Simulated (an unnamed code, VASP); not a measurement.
# The cost of calculations on C8F4

The system is a slab of composition C8F4. A run at the HSE06 level (12 atoms, 4×3×1 k mesh) took 16 min in VASP, with 1 MPI rank on an Intel Xeon.

Cell: 12 atoms, edges of 2.513, 3.554 and 19.269 Å, angles of 90°. Single points with forces and stress, run with VASP 6.6.1. Settings: plane waves to 520 eV with PAW (C, F); no spin polarisation.

| Method | k mesh | Gap (eV) | Largest force (eV/Å) | Wall time | Hardware | Notes |
| --- | --- | --- | --- | --- | --- | --- |
| PBEsol | 6×4×1 | 4.15 | 0.470 | 4.8 min | 1 MPI rank, Intel Xeon Platinum 8259CL (Cascade Lake) |  |
| HSE06 | 4×3×1 | 5.86 | 0.243 | 16 min | 1 MPI rank, Intel Xeon | PRECFOCK = Fast |

No cost ratio is given, since the runs differ in hardware and settings. The time of HSE06 includes a first step with PBE, which took 60 s.

The cell is the same as above. Single point with forces, populations and analysis of states, run with the unnamed code. Settings: plane waves to 420 eV with PAW; a 4×3×1 k mesh; no spin polarisation. HSE06 result: gap 5.88 eV, largest force 0.533 eV/Å.

The forces show that the atoms are well away from equilibrium.

Each step of the HSE06 (VASP) run was launched with `mpirun -np 1 vasp_std > vasp.out`.

Each time is the wall time of a single run on a shared host, where other jobs can slow it. The unnamed code was a development build of December 2026. Gaps lie between the cell's highest filled and lowest empty level on the k mesh. Results belong to these settings; their convergence is not shown here.
